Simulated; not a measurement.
# BGeH4OBr: results and run times by method

BGeH4OBr (SMILES B[O][GeH2][Br]) has 8 atoms, and is taken here as neutral and with spin multiplicity 1. A run at the CCSD(T)/def2-SVP level (112 basis functions) took 47 s, on 2 threads of an Intel Xeon at 2.5 GHz (Skylake/Cascade Lake). Every run below took under a minute.

Neighbour distances include: Ge–Br 2.32 Å, Ge–O 1.80 Å, B–O 1.35 Å, Ge–H 1.53 to 1.54 Å. Single points, run with an electronic-structure code. Hardware for each run: 2 threads of an Intel Xeon at 2.5 GHz (Skylake/Cascade Lake).

| Method | Basis | Energy (hartree) | Correlation energy (hartree) | HOMO–LUMO gap (eV) | Dipole (D) | Wall time | Notes |
| --- | --- | --- | --- | --- | --- | --- | --- |
| PBE0 | def2-TZVPD (224 functions) | −4753.08937 | – | 7.34 | 1.97 | 28 s | also forces |
| MP2 | def2-TZVPP (214 functions) | −4750.67167 | −0.86448 | – | – | 22 s | 20 frozen orbitals |
| CCSD(T) | def2-SVP (112 functions) | −4749.86903 | −0.76778 | – | – | 47 s | 20 frozen orbitals |

No ratio to PBE0/def2-TZVPD is drawn for MP2/def2-TZVPP or CCSD(T)/def2-SVP, since the runs differ in settings.

Another geometry was used too. Neighbour distances include: Ge–Br 2.25 Å, Ge–O 1.73 Å, B–O 1.33 Å, Ge–H 1.51 to 1.52 Å. Single point, run with an electronic-structure code. Settings: def2-SVP (112 functions); no search from other starts. r²SCAN-D4 took 4.2 s on 2 threads of an Intel Xeon at 2.5 GHz (Skylake/Cascade Lake). Result: energy −4752.99669 hartree.

The CCSD(T)/def2-SVP run was launched with `dft run input.yaml --threads 2 --pin off --max-ram 4350MiB --events-out events.jsonl --progress --plain --runs-dir runs`.

Times are wall-clock times, each measured once on a host shared with other jobs, which makes it rough. The program was a development build of December 2026, and later builds may differ in speed. Unless noted, its times include a search for a lower state from other starts. Results belong to these settings; their convergence is not shown here.
